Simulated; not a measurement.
How long does CCSD(T) take for C4H8FNSi?

C4H8FNSi (SMILES C#C[Si](C)(F)NC) has 15 atoms, and is taken here as neutral and with spin multiplicity 1. A run at the CCSD(T)/def2-SVP level (142 basis functions) finished in 24 s, on 4 threads of an Arm Neoverse V1. Every run below took under a minute.

Neighbour distances include: Si–F 1.64 Å, Si–N 1.71 Å, Si–C 1.83 to 1.85 Å, C–N 1.44 Å. Single points, run with an electronic-structure code. Each one ran with 4 threads of an Arm Neoverse V1.

Method   Basis                       Energy (hartree)  Correlation energy (hartree)  Wall time  Notes
MP2      def2-TZVPP (340 functions)  −600.38336        −1.22916                      7.8 s      11 frozen orbitals
CCSD(T)  def2-SVP (142 functions)    −599.74666        −1.07044                      24 s       11 frozen orbitals

No cost ratio is given, since the runs differ in settings.

Another geometry was used too. Neighbour distances include: Si–F 1.62 Å, Si–N 1.71 Å, Si–C 1.86 to 1.89 Å, C–N 1.45 Å. Single point, run with an electronic-structure code. Settings: def2-SVP (142 functions); no search from other starts. r²SCAN-D4 took 1.8 s on 4 threads of an Arm Neoverse V1. Result: energy −600.84281 hartree.

The CCSD(T)/def2-SVP run was launched with:
    dft run input.yaml --threads 4 --pin off --max-ram 7830MiB --events-out events.jsonl --progress --plain --runs-dir runs

Each time is the wall time of a single run on a shared host, where other jobs can slow it. The program was a development build of December 2026, and later builds may differ in speed. Unless noted, its times include a search for a lower state from other starts. Results belong to these settings; their convergence is not shown here.
